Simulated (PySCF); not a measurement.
# C5H8O2Si: results and run times by method

C5H8O2Si (SMILES C#CC=CO[SiH2]OC) has 16 atoms, and is taken here as neutral and with spin multiplicity 1. An NMR calculation at the PBE0/pcSseg-1 level (183 basis functions) took 30 s in PySCF, on 1 thread of an Arm Neoverse V2. Every run below took under a minute.

Neighbour distances include: Si–O 1.61 to 1.62 Å, C–O 1.33 to 1.39 Å, C–C 1.20 to 1.41 Å, Si–H 1.47 Å. NMR calculations with field gradients, computed with PySCF 2.14.0 (with in-house routines). Settings: pcSseg-1 (183 functions); density fitting. Each run used 1 thread of an Arm Neoverse V2.
- LC-ωPBE: 52 s; mean C shielding 92.4 ppm, mean H shielding 27.38 ppm, HOMO–LUMO gap 10.90 eV
- PBE0 (also fields on a grid): 30 s; mean C shielding 91.3 ppm, mean H shielding 27.24 ppm, HOMO–LUMO gap 6.12 eV

No ratio is drawn from the two times, since the runs differ in settings.

Each time is the wall time of a single run on a shared host, where other jobs can slow it. The results hold for the settings shown, and need not be converged.
